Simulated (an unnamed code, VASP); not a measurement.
# ScPd3B at 4 levels of theory: results, times and hardware

The system is a crystal of composition ScPd3B. A run at the r²SCAN level (5 atoms, 5×5×5 k mesh) finished in 6.2 min in VASP, with 1 MPI rank on an AMD EPYC (Zen 4).

Starting cell: 5 atoms, space group Pm-3m, edges of 4.235 Å, angles of 90°, 15.19 Å³ per atom. Relaxations of cell and atoms, run with VASP 6.6.1. Settings: plane waves to 500 eV with PAW (B, Pd, Sc_sv); no spin polarisation.
- LDA (5×5×5 mesh): 86 s with 1 MPI rank on an AMD EPYC (Zen 3); relaxed volume 14.19 Å³/atom, no gap
- PBEsol (10×10×10 mesh): 2.9 min with 1 MPI rank on an AMD EPYC (Zen 5); relaxed volume 14.55 Å³/atom, no gap

No cost ratio is given, since the runs differ in hardware and settings.

The cell is the same as at the start above. Single point with forces and stress, run with the unnamed code. Settings: plane waves to 420 eV with PAW; a 6×6×6 k mesh; no spin polarisation. PBE result: no gap, pressure −0.9 GPa.

Another cell: 5 atoms, space group P1, edges of 4.305, 4.237 and 4.247 Å, angles of 87.9°, 88.8° and 91.4°, 15.48 Å³ per atom. Single point with forces and stress, computed with VASP 6.6.1. Settings: plane waves to 550 eV with PAW (B, Pd, Sc_sv); a 5×5×5 k mesh; no spin polarisation. r²SCAN took 6.2 min with 1 MPI rank on an AMD EPYC (Zen 4). Result: no gap, pressure −4.5 GPa, largest force 0.826 eV/Å.

The forces show that the atoms are well away from equilibrium. The time of r²SCAN includes a first step with PBE, which took 1.7 min.

Each step of the r²SCAN run was launched with `mpirun -np 1 vasp_std > vasp.out`.

Each time is the wall time of a single run on a shared host, where other jobs can slow it. The unnamed code was a development build of December 2026. The results hold for the settings shown, and need not be converged.
